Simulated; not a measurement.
# AlSiH2F2 at 2 levels of theory: results, times and hardware

AlSiH2F2 has 6 atoms, and is taken here with a charge of −1 and with spin multiplicity 1. A run at the r²SCAN-D4/def2-SVPD level (110 basis functions) needed 1.0 s, on 2 threads of an Intel Xeon 6975P-C (Granite Rapids).

Neighbour distances: Al–Si 2.62 Å, Al–F 1.71 to 1.73 Å, Al–H 1.58 to 1.64 Å. Single points, computed with an electronic-structure code. Each one ran with 2 threads of an Intel Xeon 6975P-C (Granite Rapids).

| Method | Basis | Energy (hartree) | HOMO–LUMO gap (eV) | Wall time | Notes |
| --- | --- | --- | --- | --- | --- |
| r²SCAN-D4 | def2-SVPD (110 functions) | −732.42418 | 0.16 | 1.0 s | no search from other starts |
| HF | STO-3G (30 functions) | −721.57252 | – | 0.12 s |  |

No ratio is drawn from the two times, since the runs differ in settings. The highest filled level lies above zero in at least one run, where the extra charge is then held only by the finite basis.

The r²SCAN-D4/def2-SVPD run was launched with `dft run input.yaml --threads 2 --pin off --max-ram 4350MiB --events-out events.jsonl --progress --plain --runs-dir runs`.

Times are wall-clock times, each measured once on a host shared with other jobs, which makes it rough. The times of the program are those of a development build of December 2026. Unless noted, its times include a search for a lower state from other starts. The results hold for the settings shown, and need not be converged.
